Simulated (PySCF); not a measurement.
# PrNH3F3 at 2 levels of theory: results, times and hardware

PrNH3F3 has 8 atoms, and is taken here as neutral and with spin multiplicity 1. A run at the TPSSh level (104 basis functions) needed 7.2 s in PySCF, on 2 threads of an Arm Neoverse V2, building on an earlier run. Every run below took under ten seconds.

Neighbour distances: Pr–F 2.12 Å, Pr–N 2.65 Å, N–H 1.02 Å. Single points with forces, run with PySCF 2.14.0. Settings: Pr lcecp-1-SVP with ECP48, F def2-SVP, N def2-SVP, H def2-SVP (104 functions); density fitting; 2 f electrons in the core, outside the multiplicity; started from an earlier run. Each one ran with 2 threads of an Arm Neoverse V2.

| Method | Energy (hartree) | HOMO–LUMO gap (eV) | Dipole (D) | Wall time |
| --- | --- | --- | --- | --- |
| revPBE | −388.89388 | 5.67 | 5.77 | 5.2 s |
| TPSSh | −388.95814 | 7.00 | 5.84 | 7.2 s |

No cost ratio is given, because of a start from an earlier run.

The TPSSh run was launched with `OMP_NUM_THREADS=2 python run.py`.

Each time is the wall time of a single run on a shared host, where other jobs can slow it. Results belong to these settings; their convergence is not shown here.
